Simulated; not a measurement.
# Zn5H18O5: results and run times by method

Zn5H18O5 has 28 atoms, and is taken here with a charge of +1 and with spin multiplicity 2. A run at the PBE0-D4/def2-TZVP level (503 basis functions) needed 17 s, on one NVIDIA H100 GPU and 2 threads of an AMD EPYC 7R13 (Zen 3). Every run below took under a minute.

Neighbour distances: Zn–Zn 2.62 to 2.66 Å, Zn–O 2.01 to 2.22 Å, Zn–H 1.56 to 1.82 Å, O–H 0.97 to 1.03 Å. No bond of normal length joins Zn3H10O3, ZnH4O and ZnH4O, which come within 1.35 Å. Single points, computed with an electronic-structure code. Settings: def2-TZVP (503 functions); unrestricted; no search from other starts; density fitting. Hardware for each run: one NVIDIA H100 GPU and 2 threads of an AMD EPYC 7R13 (Zen 3).

| Method | Energy (hartree) | Wall time | Notes |
| --- | --- | --- | --- |
| PBE-D4 | −9282.05730 | 16 s | started from an earlier run |
| PBE0-D4 | −9282.13153 | 17 s |  |
| r²SCAN0-D4 | −9283.28030 | 14 s | started from an earlier run |

No ratio to PBE-D4 is drawn for PBE0-D4 or r²SCAN0-D4, because of different settings or a start from an earlier run.

The PBE0-D4 run was launched with `dft run in.yaml --threads 2 --pin off --events-out ev --progress --plain --max-ram 32768MiB --backend cuda --devices 0, --max-vram 18GiB`.

Each time is the wall time of a single run on a shared host, where other jobs can slow it. Other jobs may have used the GPU too. The program was a development build of December 2026, and later builds may differ in speed. The results hold for the settings shown, and need not be converged.
